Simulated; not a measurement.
# C5H10O2 at 2 levels of theory: results, times and hardware

C5H10O2 (SMILES CC(C)CC(=O)O) has 17 atoms, and is taken here as neutral and with spin multiplicity 3, which need not be its ground state. A run at the B3LYP/6-31G* level (125 basis functions) finished in 46 s, on 1 thread of an Arm Neoverse V1.

Neighbour distances: C–O 1.20 to 1.35 Å, C–C 1.50 to 1.53 Å, O–H 0.97 Å, C–H 1.09 to 1.10 Å. Single points, computed with an electronic-structure code. Settings: unrestricted. Hardware for each run: 1 thread of an Arm Neoverse V1.
- HF (3-21G, 83 functions): 8.1 s; energy −342.83312 hartree
- B3LYP (6-31G*, 125 functions): 46 s; energy −346.82561 hartree

No ratio is drawn from the two times, since the runs differ in settings.

The B3LYP/6-31G* run was launched with `dft run job.yaml --threads 1 --pin off --max-ram 3480MiB --events-out events.jsonl --progress --plain --runs-dir runs`.

Each time is the wall time of a single run on a host shared with other jobs, which makes it rough. The times of the program are those of a development build of December 2026. Unless noted, its times include a search for a lower state from other starts. Results belong to these settings; their convergence is not shown here.
